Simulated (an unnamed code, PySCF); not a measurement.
# C6H10P: results and run times by method

C6H10P (SMILES CC1C=C[PH2+]C=C1) has 17 atoms, and is taken here with a charge of +1 and with spin multiplicity 1. A TDDFT calculation at the PBE0/def2-SVPD level (224 basis functions) needed 45 s in PySCF, on 1 thread of an Intel Xeon Platinum 8375C (Ice Lake).

Neighbour distances: C–P 1.77 Å, C–C 1.34 to 1.55 Å, P–H 1.38 Å, C–H 1.08 to 1.10 Å. TDDFT calculations with polarisability and fields on a grid, computed with PySCF 2.14.0 (with in-house routines). Settings: def2-SVPD (224 functions); density fitting. Each run used 1 thread of an Intel Xeon Platinum 8375C (Ice Lake).

| Method | Lowest singlet excitation (eV) | HOMO–LUMO gap (eV) | Wall time | Notes |
| --- | --- | --- | --- | --- |
| OLYP | 5.31 | 5.09 | 57 s | 1 singlet and 2 triplets |
| PBE0 | 6.03 | 7.16 | 45 s | 6 singlets and 2 triplets |

No ratio is drawn from the two times, since the runs differ in settings.

Another geometry was used too. Neighbour distances: C–P 1.77 Å, C–C 1.34 to 1.54 Å, P–H 1.38 Å, C–H 1.08 to 1.10 Å. Single point, computed with the unnamed code. Settings: def2-SVP (152 functions); no search from other starts. r²SCAN-D4 result: energy −575.27554 hartree.

The r²SCAN-D4/def2-SVP run was launched with `dft run input.yaml --threads 4 --pin off --max-ram 7830MiB --events-out events.jsonl --progress --plain --runs-dir runs`.

Each time is the wall time of a single run on a host shared with other jobs, which makes it rough. The unnamed code was a development build of December 2026. Results belong to these settings; their convergence is not shown here.
